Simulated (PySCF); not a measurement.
What mPW1PW91 and PBE0 cost for C2H7BF2Si2

C2H7BF2Si2 has 14 atoms, and is taken here as neutral and with spin multiplicity 1. An NMR calculation at the PBE0/pcSseg-1 level (168 basis functions) took 20 s in PySCF, on 1 thread of an Arm Neoverse V2.

Neighbour distances include: Si–Si 2.63 Å, Si–C 1.90 to 1.91 Å, B–Si 2.03 Å, B–F 1.32 Å. NMR calculations, run with PySCF 2.14.0 (with in-house routines). Settings: density fitting. Each run used 1 thread of an Arm Neoverse V2.

Method    Basis                     Mean C shielding (ppm)  Mean H shielding (ppm)  HOMO–LUMO gap (eV)  Wall time  Notes
PBE0      pcSseg-1 (168 functions)  192.8                   28.88                   6.66                20 s       continuum solvent, chloroform
mPW1PW91  pcSseg-2 (364 functions)  190.6                   28.85                   6.57                82 s

No ratio is drawn from the two times, since the runs differ in settings.

Each time is the wall time of a single run on a host shared with other jobs, which makes it rough. Results belong to these settings; their convergence is not shown here.
